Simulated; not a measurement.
# The cost of calculations on CrI2

CrI2 has 3 atoms, and is taken here with a charge of +1 and with spin multiplicity 6, which need not be its ground state. A run at the PBE0-D4/def2-TZVP level (145 basis functions) finished in 26 s, on 4 threads of an Arm Neoverse V2.

Neighbour distances: Cr–I 2.54 Å. Single points, computed with an electronic-structure code. Settings: def2-TZVP (145 functions); unrestricted; no search from other starts; core potential. Each one ran with 4 threads of an Arm Neoverse V2.

| Method | Energy (hartree) | Wall time | Notes |
| --- | --- | --- | --- |
| PBE-D4 | −1639.39633 | 8.5 s | started from an earlier run |
| r²SCAN-D4 | −1639.85530 | 2.0 min | started from an earlier run |
| PBE0-D4 | −1639.45376 | 26 s |  |

No ratio to PBE-D4 is drawn for r²SCAN-D4 or PBE0-D4, because of different settings or a start from an earlier run. ⟨S²⟩ of the unrestricted determinant reaches 8.90, against 8.75 for a pure spin state.

The PBE0-D4 run was launched with `dft run in.yaml --threads 4 --pin off --events-out ev --progress --plain --max-ram 3916MiB`.

Each time is the wall time of a single run on a shared host, where other jobs can slow it. The program was a development build of December 2026, and later builds may differ in speed. The results hold for the settings shown, and need not be converged.
